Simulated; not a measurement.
# How long does r²SCAN take for CHBrLiSi?

CHBrLiSi (SMILES [SiH]=[C+][Li-][Br]) has 5 atoms, and is taken here as neutral and with spin multiplicity 2. A run at the r²SCAN-D4/def2-SVP level (78 basis functions) took 2.5 s, on 2 threads of an Intel Xeon at 2.7 GHz. Every run below took under ten seconds.

Neighbour distances: Li–Br 2.32 Å, Si–C 1.71 Å, Li–C 2.11 Å, Si–H 1.46 Å. Single points, computed with an electronic-structure code. Settings: unrestricted. Hardware for each run: 2 threads of an Intel Xeon at 2.7 GHz.

| Method | Basis | Energy (hartree) | Wall time | Notes |
| --- | --- | --- | --- | --- |
| r²SCAN-D4 | def2-SVP (78 functions) | −2909.25804 | 2.5 s | no search from other starts |
| HF | STO-3G (38 functions) | −2875.45574 | 1.9 s |  |

No ratio is drawn from the two times, since the runs differ in settings. ⟨S²⟩ of the unrestricted determinant reaches 1.41, against 0.75 for a pure spin state.

The r²SCAN-D4/def2-SVP run was launched with `dft run input.yaml --threads 2 --pin off --max-ram 4350MiB --events-out events.jsonl --progress --plain --runs-dir runs`.

Times are wall-clock times, each measured once on a shared host, where other jobs can slow it. The program was a development build of December 2026, and later builds may differ in speed. Unless noted, its times include a search for a lower state from other starts. The results hold for the settings shown, and need not be converged.
